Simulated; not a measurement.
# The cost of calculations on Zr4AgSe3

The system is a crystal of composition Zr4AgSe3. A run at the r²SCAN level (8 atoms, 12×12×2 k mesh) needed 63 s, on 1 thread of an Intel Xeon at 2.7 GHz.

Cell: 8 atoms, space group P-6m2, edges of 3.482, 3.482 and 15.670 Å, angles of 90°, 90° and 120°, 20.57 Å³ per atom. Single points with forces and stress, computed with an electronic-structure code. Settings: no spin polarisation. Hardware for each run: 1 thread of an Intel Xeon at 2.7 GHz.
- PBE (plane waves to 420 eV with PAW; 6×6×2 mesh): 13 s; no gap, pressure 0.0 GPa, largest force 0.052 eV/Å
- r²SCAN (plane waves to 500 eV with PAW; 12×12×2 mesh): 63 s; no gap, pressure −0.5 GPa, largest force 0.021 eV/Å

No cost ratio is given, since the runs differ in settings.

The r²SCAN run was launched with `dft run input.yaml --threads 1 --pin off --max-ram 2560MiB --backend cpu --events-out ev --progress --plain --runs-dir out`.

Times are wall-clock times, each measured once on a shared host, where other jobs can slow it. The program was a development build of December 2026, and later builds may differ in speed. The results hold for the settings shown, and need not be converged.
